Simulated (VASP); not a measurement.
# What PBE and r²SCAN cost for Ca3SbAs

The system is a crystal of composition Ca3SbAs. A run at the r²SCAN level (5 atoms, 3×3×3 shifted k mesh) took 3.2 min in VASP, with 1 MPI rank on an AMD EPYC (Zen 3). Every run below took under five minutes.

Cell: 5 atoms, space group Pm-3m, edges of 5.490 Å, angles of 90°, 33.09 Å³ per atom. Single points, computed with VASP 6.6.1. Settings: no spin polarisation.

| Method | Basis | k mesh | Gap (eV) | Pressure (GPa) | Wall time | Hardware | Notes |
| --- | --- | --- | --- | --- | --- | --- | --- |
| PBE | PAW (As, Ca_sv, Sb), 500 eV | 3×3×3 | 0.37 | 0.1 | 25 s | 1 MPI rank, Intel Xeon Platinum 8375C (Ice Lake) | also fields on a grid |
| PBEsol | PAW (As, Ca_sv, Sb), 500 eV | 8×8×8 | 0.33 | −1.3 | 94 s | 1 MPI rank, Intel Xeon |  |
| r²SCAN | PAW (As, Ca_sv, Sb), 550 eV | 3×3×3 shifted | 2.30 | −0.3 | 3.2 min | 1 MPI rank, AMD EPYC (Zen 3) | also fields on a grid |

No ratio to PBE is drawn for r²SCAN, since the runs differ in hardware and settings. The time of r²SCAN includes a first step with PBE, which took 43 s.

Each step of the r²SCAN run was launched with `mpirun -np 1 vasp_std > vasp.out`.

Each time is the wall time of a single run on a host shared with other jobs, which makes it rough. Gaps are read on the k mesh, which can miss the band edges. The results hold for the settings shown, and need not be converged.
